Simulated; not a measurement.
Be6Te6 at 3 levels of theory: results, times and hardware

Be6Te6 has 12 atoms, and is taken here as neutral and with spin multiplicity 3, which need not be its ground state. A run at the PBE0-D4/def2-TZVP level (414 basis functions) finished in 23 s, on one NVIDIA H100 GPU and 2 threads of an AMD EPYC 7R13 (Zen 3). Every run below took under a minute.

Neighbour distances: Be–Te 2.24 to 2.25 Å. Single points, computed with an electronic-structure code. Settings: def2-TZVP (414 functions); unrestricted; no search from other starts; density fitting; core potential. Each run used one NVIDIA H100 GPU and 2 threads of an AMD EPYC 7R13 (Zen 3).

Method     Energy (hartree)  Wall time  Notes
PBE-D4     −1696.80197       21 s       started from an earlier run
r²SCAN-D4  −1697.58567       25 s       started from an earlier run
PBE0-D4    −1696.93349       23 s

No ratio to PBE-D4 is drawn for r²SCAN-D4 or PBE0-D4, because of different settings or a start from an earlier run.

The PBE0-D4 run was launched with:
    dft run in.yaml --threads 2 --pin off --events-out ev --progress --plain --max-ram 32768MiB --backend cuda --devices 0, --max-vram 18GiB

Each time is the wall time of a single run on a shared host, where other jobs can slow it. Other jobs may have used the GPU too. The program was a development build of December 2026, and later builds may differ in speed. The results hold for the settings shown, and need not be converged.
